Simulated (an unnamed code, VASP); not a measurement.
# BiS2: results and run times by method

The system is a crystal of composition BiS2. A relaxation of cell and atoms at the r²SCAN+rVV10 level (6 atoms, 6×6×6 k mesh) took 50 min in VASP, with 1 MPI rank on an Intel Xeon.

Starting cell: 6 atoms, space group I-42d, edges of 5.766 Å, angles of 102.8°, 102.8° and 123.8°, 23.41 Å³ per atom. Relaxation of cell and atoms, run with VASP 6.6.1. Settings: plane waves to 600 eV with PAW (Bi_d, S); a 6×6×6 k mesh; no spin polarisation. r²SCAN+rVV10 took 50 min with 1 MPI rank on an Intel Xeon. Result: relaxed volume 23.98 Å³/atom, no gap.

The time of r²SCAN+rVV10 includes a first step with PBE, which took 2.2 min.

Starting cell: 6 atoms, space group P1, edges of 5.714, 5.729 and 5.790 Å, angles of 104.1°, 103.6° and 121.9°, 23.31 Å³ per atom. Relaxation of cell and atoms, run with the unnamed code. Settings: plane waves to 420 eV with PAW; a 4×4×4 k mesh; no spin polarisation; PBEsol. Result: relaxed volume 23.26 Å³/atom, no gap.

Each step of the r²SCAN+rVV10 run was launched with `mpirun -np 1 vasp_std > vasp.out`.

Times are wall-clock times, each measured once on a shared host, where other jobs can slow it. The results hold for the settings shown, and need not be converged.
